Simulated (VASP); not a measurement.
# The cost of calculations on DyN

The system is a crystal of composition DyN. A run at the r²SCANh level (2 atoms, 5×5×5 k mesh) finished in 25 min in VASP, with 4 MPI ranks on an Intel Xeon Platinum 8488C (Sapphire Rapids).

Cell: 2 atoms, space group Fm-3m, edges of 3.468 Å, angles of 60°, 14.75 Å³ per atom. Single points with populations, run with VASP 6.6.1. Settings: spin-polarised.

| Method | Basis | k mesh | Gap (eV) | Pressure (GPa) | Net moment (μB) | Wall time | Hardware | Notes |
| --- | --- | --- | --- | --- | --- | --- | --- | --- |
| PBE | PAW (Dy, N), 520 eV | 9×9×9 | none | −1.3 | 5.02 | 3.8 min | 1 MPI rank, Intel Xeon Platinum 8259CL (Cascade Lake) |  |
| PBEsol | PAW (Dy, N), 520 eV | 9×9×9 | none | −9.5 | 5.02 | 3.8 min | 1 MPI rank, AMD EPYC 9R45 (Zen 5) | also bands on a path |
| r²SCAN | PAW (Dy, N), 520 eV | 9×9×9 | none | −3.6 | 5.03 | 13 min | 1 MPI rank, AMD EPYC 9R45 (Zen 5) | also bands on a path |
| r²SCANh | PAW (Dy, N), 800 eV | 5×5×5 | none | −2.7 | 5.00 | 25 min | 4 MPI ranks, Intel Xeon Platinum 8488C (Sapphire Rapids) |  |

No ratio to PBE is drawn for r²SCAN or r²SCANh, since the runs differ in hardware and settings. The time of r²SCANh includes a first step with PBE, which took 40 s.

The starting cell is the same as above. Relaxations of cell and atoms, run with VASP 6.6.1.

| Method | Basis | k mesh | Relaxed volume (Å³/atom) | Gap (eV) | Net moment (μB) | Wall time | Hardware | Notes |
| --- | --- | --- | --- | --- | --- | --- | --- | --- |
| PBEsol | PAW (Dy, N), 600 eV | 8×8×8 | 13.55 | none | – | 1.9 min | 1 MPI rank, AMD EPYC (Zen 5) | no spin polarisation |
| r²SCAN | PAW (Dy, N), 800 eV | 9×9×9 | 14.51 | none | 5.01 | 40 min | 1 MPI rank, AMD EPYC 7R13 (Zen 3) | spin-polarised; also populations |

No cost ratio is given, since the runs differ in hardware and settings. The time of r²SCAN includes a first relaxation with PBE, which took 22 min.

Each step of the r²SCANh run was launched with `mpirun -np 4 vasp_std > vasp.out`.

Times are wall-clock times, each measured once on a host shared with other jobs, which makes it rough. Some runs may not have reached the lowest state. Results belong to these settings; their convergence is not shown here.
